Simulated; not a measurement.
# The cost of calculations on Si27C27F

The system is a supercell of composition Si27C27F with a charge of +1 per cell. A run at the HSE06 level (55 atoms, 1×1×1 shifted k mesh) needed 32 s, on one NVIDIA H100 GPU and 2 threads of an AMD EPYC 7R13 (Zen 3), building on an earlier run. Every run below took under a minute.

Cell: 55 atoms, edges of 9.291 Å, angles of 60°, 10.31 Å³ per atom. Single points with forces, run with an electronic-structure code. Settings: spin-polarised; total moment held. Each one ran with one NVIDIA H100 GPU and 2 threads of an AMD EPYC 7R13 (Zen 3).

| Method | Basis | k mesh | Gap (eV) | Largest force (eV/Å) | Net moment (μB) | Wall time | Notes |
| --- | --- | --- | --- | --- | --- | --- | --- |
| r²SCAN | PAW (an earlier set), 500 eV | 2×2×2 shifted | none | 0.231 | 2.00 | 6.8 s |  |
| HSE06 | PAW (an earlier set), 420 eV | 1×1×1 shifted | 0.53 | 0.370 | 2.00 | 32 s | started from an earlier run; also populations, field gradients and analysis of states |

No cost ratio is given, since the runs differ in settings. At one k point in this cell, the results of HSE06 may be off.

Each time is the wall time of a single run on a shared host, where other jobs can slow it. Other jobs may have used the GPU too. The times of the program are those of a development build of December 2026. With spin, its times can include a search for a lower state. Gaps lie between the cell's highest filled and lowest empty level on the k mesh. The 1×1×1 mesh is coarse, and a denser one would cost more. The results hold for the settings shown, and need not be converged.
